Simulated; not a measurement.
# Timings for CH3NNaSe: HF and r²SCAN

CH3NNaSe has 7 atoms, and is taken here with a charge of −1 and with spin multiplicity 1. A run at the r²SCAN-D4/def2-SVPD level (123 basis functions) took 2.8 s, on 2 threads of an Arm Neoverse V1. Every run below took under ten seconds.

Neighbour distances include: Na–N 2.27 Å, C–N 1.14 Å, Se–H 1.38 Å, Na–H 1.60 Å. No bond of normal length joins CH2NNa and HSe, which come within 2.44 Å. Single points, run with an electronic-structure code. Each run used 2 threads of an Arm Neoverse V1.

| Method | Basis | Energy (hartree) | Wall time | Notes |
| --- | --- | --- | --- | --- |
| r²SCAN-D4 | def2-SVPD (123 functions) | −2657.99816 | 2.8 s | no search from other starts |
| HF | STO-3G (40 functions) | −2626.03374 | 0.16 s |  |

No ratio is drawn from the two times, since the runs differ in settings.

The r²SCAN-D4/def2-SVPD run was launched with `dft run input.yaml --threads 2 --pin off --max-ram 4350MiB --events-out events.jsonl --progress --plain --runs-dir runs`.

Times are wall-clock times, each measured once on a host shared with other jobs, which makes it rough. The times of the program are those of a development build of December 2026. Unless noted, its times include a search for a lower state from other starts. Results belong to these settings; their convergence is not shown here.
